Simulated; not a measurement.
# CHAlOS: results and run times by method

CHAlOS (SMILES [O]1[C]2=[S+][AlH-]12) has 5 atoms, and is taken here as neutral and with spin multiplicity 1. A run at the r²SCAN-D4/def2-SVP level (69 basis functions) needed 1.9 s, on 1 thread of an Arm Neoverse V1.

Neighbour distances include: Al–S 2.19 Å, C–S 1.81 Å, Al–O 1.76 Å, Al–C 2.30 Å. Single points, run with an electronic-structure code. Each run used 1 thread of an Arm Neoverse V1.

| Method | Basis | Energy (hartree) | Wall time | Notes |
| --- | --- | --- | --- | --- |
| r²SCAN-D4 | def2-SVP (69 functions) | −754.12062 | 1.9 s | no search from other starts |
| HF | STO-3G (29 functions) | −743.98314 | 0.16 s |  |

No ratio is drawn from the two times, since the runs differ in settings.

The r²SCAN-D4/def2-SVP run was launched with `dft run input.yaml --threads 1 --pin off --max-ram 2610MiB --events-out events.jsonl --progress --plain --runs-dir runs`.

Times are wall-clock times, each measured once on a shared host, where other jobs can slow it. The program was a development build of December 2026, and later builds may differ in speed. Unless noted, its times include a search for a lower state from other starts. Results belong to these settings; their convergence is not shown here.
